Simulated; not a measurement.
# How long does PBE0 take for WH2S2O2?

WH2S2O2 has 7 atoms, and is taken here as neutral and with spin multiplicity 3, which need not be its ground state. A run at the PBE0-D4/def2-TZVP level (188 basis functions) took 17 s, on 4 threads of an Arm Neoverse V2.

Neighbour distances: W–S 2.14 Å, W–O 1.88 Å, O–H 0.97 Å. Single points, computed with an electronic-structure code. Settings: def2-TZVP (188 functions); unrestricted; no search from other starts; core potential. Each run used 4 threads of an Arm Neoverse V2.

| Method | Energy (hartree) | Wall time | Notes |
| --- | --- | --- | --- |
| PBE-D4 | −1014.90030 | 4.8 s | started from an earlier run |
| r²SCAN-D4 | −1015.25518 | 25 s | started from an earlier run |
| PBE0-D4 | −1014.88903 | 17 s |  |

No ratio to PBE-D4 is drawn for r²SCAN-D4 or PBE0-D4, because of different settings or a start from an earlier run.

The PBE0-D4 run was launched with `dft run in.yaml --threads 4 --pin off --events-out ev --progress --plain --max-ram 3916MiB`.

Times are wall-clock times, each measured once on a host shared with other jobs, which makes it rough. The times of the program are those of a development build of December 2026. The results hold for the settings shown, and need not be converged.
